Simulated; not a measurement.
# Li2S at 11 levels of theory: results, times and hardware

Li2S has 3 atoms, and is taken here as neutral and with spin multiplicity 5, which need not be its ground state. A run at the CCSD(T)/def2-TZVPP level (80 basis functions) finished in 1.0 s, on 4 threads of an Arm Neoverse V1, building on an earlier run. Every run below took under ten seconds.

No bond of normal length joins Li, Li and S, which come within 3.31 Å. Single points, computed with an electronic-structure code. Settings: unrestricted; no search from other starts. Hardware for each run: 4 threads of an Arm Neoverse V1.

| Method | Basis | Energy (hartree) | Correlation energy (hartree) | Wall time | Notes |
| --- | --- | --- | --- | --- | --- |
| LDA | def2-TZVP (65 functions) | −411.41601 | – | 0.30 s | started from an earlier run |
| PBE-D4 | def2-TZVP (65 functions) | −412.87062 | – | 0.50 s | started from an earlier run |
| r²SCAN-D4 | def2-TZVP (65 functions) | −413.04687 | – | 1.9 s | started from an earlier run |
| HF | 6-31G (31 functions) | −412.32976 | – | 0.10 s |  |
| BHLYP-D4 | def2-TZVP (65 functions) | −413.09508 | – | 0.90 s | started from an earlier run |
| r²SCANh-D4 | def2-TZVP (65 functions) | −413.04652 | – | 1.9 s | started from an earlier run |
| ωB97X-V | def2-TZVP (65 functions) | −413.00534 | – | 3.9 s | started from an earlier run |
| B2PLYP | def2-TZVP (65 functions) | −412.94669 | – | 0.85 s | 5 frozen orbitals; started from an earlier run |
| MP2 | def2-TZVP (65 functions) | −412.54222 | −0.17916 | 0.20 s | 5 frozen orbitals; started from an earlier run |
| RPA@PBE | def2-TZVP (65 functions) | −412.74595 | −0.39865 | 0.65 s | 5 frozen orbitals; started from an earlier run |
| CCSD(T) | def2-TZVPP (80 functions) | −412.58391 | −0.22063 | 1.0 s | 5 frozen orbitals; started from an earlier run |

No ratio to PBE-D4/def2-TZVP is drawn for the higher levels, because of different settings or a start from an earlier run.

The CCSD(T)/def2-TZVPP run was launched with `dft run in.yaml --threads 4 --pin off --events-out ev --progress --plain --max-ram 3916MiB`.

Each time is the wall time of a single run on a shared host, where other jobs can slow it. The program was a development build of December 2026, and later builds may differ in speed. The results hold for the settings shown, and need not be converged.
